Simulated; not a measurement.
# What HF and r²SCAN cost for VN3H6S

VN3H6S has 11 atoms, and is taken here as neutral and with spin multiplicity 1. A run at the r²SCAN-D4/def2-SVP level (121 basis functions) took 7.2 s, on 2 threads of an Intel Xeon Platinum 8259CL (Cascade Lake). Every run below took under ten seconds.

Neighbour distances include: V–S 2.28 Å, V–N 1.87 to 2.74 Å, N–S 1.71 Å, N–N 1.40 to 1.41 Å. Single points, run with an electronic-structure code. Each one ran with 2 threads of an Intel Xeon Platinum 8259CL (Cascade Lake).
- r²SCAN-D4 (def2-SVP, 121 functions; no search from other starts): 7.2 s; energy −1509.35519 hartree, HOMO–LUMO gap 0.20 eV
- HF (STO-3G, 48 functions): 1.9 s; energy −1490.85209 hartree

No ratio is drawn from the two times, since the runs differ in settings.

The r²SCAN-D4/def2-SVP run was launched with `dft run input.yaml --threads 2 --pin off --max-ram 5220MiB --events-out events.jsonl --progress --plain --runs-dir runs`.

Each time is the wall time of a single run on a host shared with other jobs, which makes it rough. The times of the program are those of a development build of December 2026. Unless noted, its times include a search for a lower state from other starts. Results belong to these settings; their convergence is not shown here.
